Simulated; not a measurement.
Timings for CuSn2: PBE, CCSD(T) and more

CuSn2 has 3 atoms, and is taken here as neutral and with spin multiplicity 4, which need not be its ground state. A run at the CCSD(T)/def2-TZVP level (145 basis functions) finished in 68 s, on 4 threads of an Arm Neoverse V2, building on an earlier run.

Neighbour distances: Sn–Sn 3.11 Å, Cu–Sn 2.53 Å. Single points, computed with an electronic-structure code. Settings: def2-TZVP (145 functions); unrestricted; no search from other starts; core potential; started from an earlier run. Hardware for each run: 4 threads of an Arm Neoverse V2.

Method     Energy (hartree)  Correlation energy (hartree)  Wall time  Notes
LDA        −2065.72650       –                             1.5 s
PBE-D4     −2068.91378       –                             3.0 s
r²SCAN-D4  −2069.29386       –                             8.0 s
BHLYP-D4   −2068.93592       –                             7.0 s
HSE06-D4   −2068.90592       –                             5.5 s
PBE0-D4    −2068.91046       –                             5.5 s
RPA@PBE    −2066.90717       −1.35248                      6.0 s      17 frozen orbitals
CCSD(T)    −2066.63485       −0.98866                      68 s       17 frozen orbitals

No ratio to PBE-D4 is drawn for the higher levels, because of different settings or a start from an earlier run.

The CCSD(T) run was launched with:
    dft run in.yaml --threads 4 --pin off --events-out ev --progress --plain --max-ram 3916MiB

Times are wall-clock times, each measured once on a shared host, where other jobs can slow it. The program was a development build of December 2026, and later builds may differ in speed. The results hold for the settings shown, and need not be converged.
